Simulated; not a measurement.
# The cost of calculations on C2H8BGa

C2H8BGa (SMILES [BH2][GaH][CH2]C) has 12 atoms, and is taken here as neutral and with spin multiplicity 1. A run at the CCSD(T)/def2-TZVPP level (253 basis functions) finished in 14 min, on 2 threads of an Arm Neoverse V1.

Neighbour distances include: Ga–C 1.98 Å, Ga–B 2.07 Å, C–C 1.52 Å, Ga–H 1.58 Å. Single points, computed with an electronic-structure code. Settings: def2-TZVPP (253 functions). Hardware for each run: 2 threads of an Arm Neoverse V1.

| Method | Energy (hartree) | Correlation energy (hartree) | HOMO–LUMO gap (eV) | Dipole (D) | Wall time | Notes |
| --- | --- | --- | --- | --- | --- | --- |
| BLYP-D4 | −2030.72524 | – | 2.93 | – | 4.4 s |  |
| revPBE-D4 | −2030.55910 | – | 2.96 | – | 4.0 s |  |
| B97M-V | −2030.35462 | – | 3.41 | – | 21 s |  |
| r²SCAN-D4 | −2030.62729 | – | 3.46 | 0.69 | 9.5 s | also forces |
| CAM-B3LYP-D4 | −2030.76609 | – | 7.41 | – | 8.5 s |  |
| HSE06-D4 | −2030.31241 | – | 4.22 | – | 8.0 s |  |
| PBE0-D4 | −2030.32113 | – | 5.00 | – | 7.5 s |  |
| B2PLYP | −2030.23398 | – | – | – | 11 s | 12 frozen orbitals |
| RPA@PBE | −2029.43536 | −1.18316 | – | – | 10 s | 12 frozen orbitals |
| CCSD(T) | −2029.07116 | −0.76067 | – | – | 14 min | 12 frozen orbitals |

On like hardware and at like settings, B2PLYP took about 2.5 times as long as BLYP-D4, RPA@PBE about 2.3 times and CCSD(T) about 190 times. No ratio to BLYP-D4 is drawn for r²SCAN-D4, since the runs differ in settings.

The CCSD(T) run was launched with `dft run in.yaml --threads 2 --pin off --events-out ev --progress --plain --max-ram 4352MiB`.

Times are wall-clock times, each measured once on a shared host, where other jobs can slow it. The program was a development build of December 2026, and later builds may differ in speed. Unless noted, its times include a search for a lower state from other starts. Results belong to these settings; their convergence is not shown here.
